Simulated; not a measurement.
# How long does CCSD(T) take for BSiPH4F?

BSiPH4F (SMILES B[PH+]=[SiH]F) has 8 atoms, and is taken here with a charge of +1 and with spin multiplicity 1. A run at the CCSD(T)/def2-TZVP level (160 basis functions) needed 9.0 s, on 2 threads of an Intel Xeon 6975P-C (Granite Rapids). Every run below took under ten seconds.

Neighbour distances include: Si–P 2.14 Å, Si–F 1.58 Å, B–P 1.91 Å, P–H 1.41 Å. Single points, computed with an electronic-structure code. Hardware for each run: 2 threads of an Intel Xeon 6975P-C (Granite Rapids).
- PBE0 (def2-TZVPD, 199 functions; also forces): 2.9 s; energy −757.36356 hartree, HOMO–LUMO gap 5.54 eV
- CCSD(T) (def2-TZVP, 160 functions; 12 frozen orbitals): 9.0 s; energy −756.60997 hartree, correlation energy −0.64881 hartree

No ratio is drawn from the two times, since the runs differ in settings.

Another geometry was used too. Neighbour distances include: Si–P 2.17 Å, Si–F 1.58 Å, B–P 1.86 Å, P–H 1.40 Å. Single point, run with an electronic-structure code. Settings: def2-SVP (84 functions); no search from other starts. r²SCAN-D4 took 0.58 s on 2 threads of an Intel Xeon 6975P-C (Granite Rapids). Result: energy −757.24047 hartree, HOMO–LUMO gap 3.63 eV.

The CCSD(T)/def2-TZVP run was launched with `dft run input.yaml --threads 2 --pin off --max-ram 4350MiB --events-out events.jsonl --progress --plain --runs-dir runs`.

Each time is the wall time of a single run on a host shared with other jobs, which makes it rough. The times of the program are those of a development build of December 2026. Unless noted, its times include a search for a lower state from other starts. The results hold for the settings shown, and need not be converged.
